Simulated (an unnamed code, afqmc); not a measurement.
Timings for TaB: PBE, CCSDT(Q) and more

TaB has 2 atoms, and is taken here as neutral and with spin multiplicity 5, which need not be its ground state. A run at the CCSDT(Q)/def2-SVP level (46 basis functions) took 81 s in the unnamed code, on 1 thread of an Arm Neoverse N1.

Neighbour distances: Ta–B 1.98 Å. The geometry need not be a minimum. Single points, computed with the unnamed code. Settings: def2-SVP (46 functions); core potential. Each run used 1 thread of an Arm Neoverse N1.

Method    Energy (hartree)  Correlation energy (hartree)  Wall time  Notes
PBE       −81.55766         –                             36 s       unrestricted
r²SCAN    −81.57894         –                             1.8 min    unrestricted
B3LYP     −81.58330         –                             22 s       unrestricted
PBE0      −81.51483         –                             11 s       unrestricted
ωB97M-V   −81.45064         –                             1.7 min    unrestricted
B2PLYP    −81.33598         –                             20 s       5 frozen orbitals; unrestricted
CCSDT(Q)  −80.98988         −0.18964                      81 s       5 frozen orbitals; restricted open-shell

No ratio to PBE is drawn for the higher levels, because of different settings or searches for a lower state.

The geometry is the same as above. Single point, computed with afqmc (an in-house AFQMC program). Settings: def2-SVP (46 functions); unrestricted; 8 correlated electrons; integrals made beforehand. AFQMC/HF (phaseless, with the HF trial state; statistical error 2.17 millihartree) result: energy −80.97228 hartree.

The CCSDT(Q) run was launched with:
    dft run in.yaml --threads 1 --pin off --events-out ev --progress --plain --max-ram 1382MiB

Times are wall-clock times, each measured once on a shared host, where other jobs can slow it. The unnamed code was a development build of December 2026, and later builds may differ in speed. Unless noted, its times include a search for a lower state from other starts. Results belong to these settings; their convergence is not shown here.
